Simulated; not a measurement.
Timings for Al3Te3: BLYP, CCSD(T) and more

Al3Te3 has 6 atoms, and is taken here with a charge of +1 and with spin multiplicity 1. A run at the CCSD(T)/def2-SVP level (132 basis functions) took 25 s, on 4 threads of an Arm Neoverse V1, building on an earlier run. Every run below took under a minute.

Neighbour distances: Al–Te 2.50 to 2.70 Å, Al–Al 2.89 Å. Single points, computed with an electronic-structure code. Settings: no search from other starts. Each run used 4 threads of an Arm Neoverse V1.

Method     Basis                      Energy (hartree)  Correlation energy (hartree)  HOMO–LUMO gap (eV)  Wall time  Notes
BLYP-D4    def2-TZVP (261 functions)  −1531.24494       –                             1.18                5.0 s      core potential; started from an earlier run
revPBE-D4  def2-TZVP (261 functions)  −1531.36910       –                             1.18                4.2 s      core potential; started from an earlier run
r²SCAN-D4  def2-TZVP (261 functions)  −1531.60112       –                             1.26                9.5 s      core potential; started from an earlier run
HF         STO-3G (108 functions)     −20358.54161      –                             5.60                1.9 s
B3LYP-D4   def2-TZVP (261 functions)  −1531.69048       –                             1.95                8.5 s      core potential; started from an earlier run
PBE0-D4    def2-TZVP (261 functions)  −1531.06968       –                             2.16                11 s       core potential; started from an earlier run
MP2        def2-TZVP (261 functions)  −1528.32630       −1.59300                      –                   21 s       27 frozen orbitals; core potential; started from an earlier run
CCSD(T)    def2-SVP (132 functions)   −1527.02785       −0.58332                      –                   25 s       27 frozen orbitals; core potential; started from an earlier run

No ratio to BLYP-D4/def2-TZVP is drawn for the higher levels, because of different settings or a start from an earlier run.

The CCSD(T)/def2-SVP run was launched with:
    dft run in.yaml --threads 4 --pin off --events-out ev --progress --plain --max-ram 4787MiB

Times are wall-clock times, each measured once on a host shared with other jobs, which makes it rough. The program was a development build of December 2026, and later builds may differ in speed. Results belong to these settings; their convergence is not shown here.
